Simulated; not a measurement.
The cost of calculations on C3H6BFSi

C3H6BFSi (SMILES CB1C=C(F)[SiH2]1) has 12 atoms, and is taken here as neutral and with spin multiplicity 1. A run at the CCSD(T)/def2-TZVPP level (281 basis functions) took 4.4 min, on 4 threads of an Arm Neoverse V1. Every run below took under five minutes.

Neighbour distances include: Si–C 1.89 Å, B–Si 2.03 Å, C–F 1.32 Å, C–C 1.36 Å. Single points, run with an electronic-structure code. Each run used 4 threads of an Arm Neoverse V1.

Method     Basis                       Energy (hartree)  Correlation energy (hartree)  HOMO–LUMO gap (eV)  Dipole (D)  Wall time  Notes
PBE-D4     def2-TZVPP (281 functions)  −531.74101        –                             3.78                1.24        3.0 s      also forces
r²SCAN-D4  def2-TZVPP (281 functions)  −532.02124        –                             4.27                1.29        6.0 s      also forces
PBE0-D4    def2-TZVPP (281 functions)  −531.78784        –                             5.95                –           3.5 s
ωB97M-V    def2-TZVPP (281 functions)  −532.06103        –                             10.14               1.35        14 s       also forces
ωB97X-V    def2-TZVPP (281 functions)  −532.05720        –                             10.50               –           9.5 s
B2PLYP     def2-TZVPP (281 functions)  −531.86497        –                             –                   –           7.0 s      10 frozen orbitals
MP2        def2-QZVPP (535 functions)  −531.24531        −1.01138                      –                   –           34 s       10 frozen orbitals
CCSD(T)    def2-TZVPP (281 functions)  −531.24488        −1.03022                      –                   –           4.4 min    10 frozen orbitals

On like hardware and at like settings, r²SCAN-D4/def2-TZVPP took about 2.0 times as long as PBE-D4/def2-TZVPP, and ωB97M-V/def2-TZVPP about 4.6 times. No ratio to PBE-D4/def2-TZVPP is drawn for the other higher levels, since the runs differ in settings.

The CCSD(T)/def2-TZVPP run was launched with:
    dft run in.yaml --threads 4 --pin off --events-out ev --progress --plain --max-ram 10444MiB

Times are wall-clock times, each measured once on a shared host, where other jobs can slow it. The times of the program are those of a development build of December 2026. Unless noted, its times include a search for a lower state from other starts. The results hold for the settings shown, and need not be converged.
